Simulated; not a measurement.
# What PBE and CCSD(T) cost for AlOCl

AlOCl has 3 atoms, and is taken here as neutral and with spin multiplicity 1. A run at the CCSD(T)/def2-QZVPP level (197 basis functions) took 15 s, on 1 thread of an Arm Neoverse V2.

Neighbour distances: O–Cl 1.64 Å, Al–O 1.70 Å. Single points, run with an electronic-structure code.

| Method | Basis | Energy (hartree) | Correlation energy (hartree) | HOMO–LUMO gap (eV) | Wall time | Hardware | Notes |
| --- | --- | --- | --- | --- | --- | --- | --- |
| LDA | cc-pVDZ (50 functions) | −774.75616 | – | – | 0.45 s | 1 thread, AMD EPYC 7R13 (Zen 3) |  |
| PBE | cc-pVDZ (50 functions) | −777.42757 | – | 3.98 | 0.63 s | 1 thread, AMD EPYC 7R13 (Zen 3) |  |
| r²SCAN | cc-pVDZ (50 functions) | −777.72678 | – | – | 1.4 s | 1 thread, AMD EPYC 7R13 (Zen 3) |  |
| HF | cc-pVDZ (50 functions) | −776.25040 | – | – | 0.60 s | 1 thread, AMD EPYC 7R13 (Zen 3) | unrestricted |
| B3LYP | cc-pVDZ (50 functions) | −777.85995 | – | – | 0.85 s | 1 thread, AMD EPYC 7R13 (Zen 3) |  |
| PBE0 | cc-pVDZ (50 functions) | −777.47859 | – | 6.11 | 0.91 s | 1 thread, AMD EPYC 7R13 (Zen 3) |  |
| ωB97M-V | cc-pVDZ (50 functions) | −777.77670 | – | 9.85 | 3.0 s | 1 thread, AMD EPYC 7R13 (Zen 3) |  |
| B2PLYP | cc-pVDZ (50 functions) | −777.50002 | – | – | 1.1 s | 1 thread, AMD EPYC 7R13 (Zen 3) | 11 frozen orbitals |
| RPA@PBE | cc-pVDZ (50 functions) | −776.80008 | −0.58168 | – | 1.0 s | 1 thread, AMD EPYC 7R13 (Zen 3) | 11 frozen orbitals |
| CCSD(T) | cc-pVDZ (50 functions) | −776.64884 | −0.39844 | – | 0.60 s | 1 thread, AMD EPYC 7R13 (Zen 3) | 11 frozen orbitals |
| CCSD(T) | def2-QZVPP (197 functions) | −776.89082 | −0.56657 | – | 15 s | 1 thread, Arm Neoverse V2 | 11 frozen orbitals |
| BCCD(T) | cc-pVDZ (50 functions) | −776.64902 | −0.39863 | – | 0.75 s | 1 thread, AMD EPYC 7R13 (Zen 3) | 11 frozen orbitals |
| CCSDT(Q) | cc-pVDZ (50 functions) | −776.65079 | −0.40039 | – | 12 s | 1 thread, AMD EPYC 7R13 (Zen 3) | 11 frozen orbitals |
| CCSDTQ | cc-pVDZ (50 functions) | −776.65063 | −0.40022 | – | 57 s | 1 × NVIDIA H100 + 2 threads, AMD EPYC 7R13 (Zen 3) | 11 frozen orbitals |

On like hardware and at like settings, B2PLYP/cc-pVDZ took about 0.82 times as long as r²SCAN/cc-pVDZ, RPA@PBE/cc-pVDZ about 0.74 times and CCSDT(Q)/cc-pVDZ about 8.5 times. A ratio under one can come from fewer iterations or a quieter host. No ratio to r²SCAN/cc-pVDZ is drawn for some of the others, because of different hardware or settings or a very short run. CCSDTQ/cc-pVDZ lies 1.79 millihartree below CCSD(T)/cc-pVDZ.

The CCSD(T)/def2-QZVPP run was launched with `dft run in.yaml --threads 1 --pin off --events-out ev --progress --plain --max-ram 2393MiB`.

Each time is the wall time of a single run on a shared host, where other jobs can slow it. Other jobs may have used the GPU too. The program was a development build of December 2026, and later builds may differ in speed. Unless noted, its times include a search for a lower state from other starts. The results hold for the settings shown, and need not be converged.
